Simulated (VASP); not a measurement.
# Timings for MgHf: PBEsol and r²SCAN

The system is a crystal of composition MgHf. A run at the r²SCAN-D4 level (2 atoms, 7×7×5 k mesh) needed 40 s in VASP, with 1 MPI rank on an Intel Xeon Platinum 8488C (Sapphire Rapids). Every run below took under a minute.

Cell: 2 atoms, space group P4/mmm, edges of 3.196, 3.196 and 4.581 Å, angles of 90°, 23.40 Å³ per atom. Single points with forces and stress, run with VASP 6.6.1. Settings: no spin polarisation.

| Method | Basis | k mesh | Gap (eV) | Pressure (GPa) | Wall time | Hardware | Notes |
| --- | --- | --- | --- | --- | --- | --- | --- |
| PBEsol | PAW (Hf_pv, Mg), 600 eV | 4×4×4 | none | −6.0 | 9.9 s | 1 MPI rank, AMD EPYC 7R13 (Zen 3) |  |
| r²SCAN-D4 | PAW (Hf_pv, Mg), 520 eV | 7×7×5 | none | −5.9 | 40 s | 1 MPI rank, Intel Xeon Platinum 8488C (Sapphire Rapids) | also fields on a grid |

No cost ratio is given, since the runs differ in hardware and settings. The time of r²SCAN-D4 includes a first step with PBE, which took 12 s. A busy host probably lengthened the run of PBEsol.

Each step of the r²SCAN-D4 run was launched with `mpirun -np 1 vasp_std > vasp.out`.

Times are wall-clock times, each measured once on a host shared with other jobs, which makes it rough. The 4×4×4 mesh is coarse, and a denser one would cost more. The results hold for the settings shown, and need not be converged.
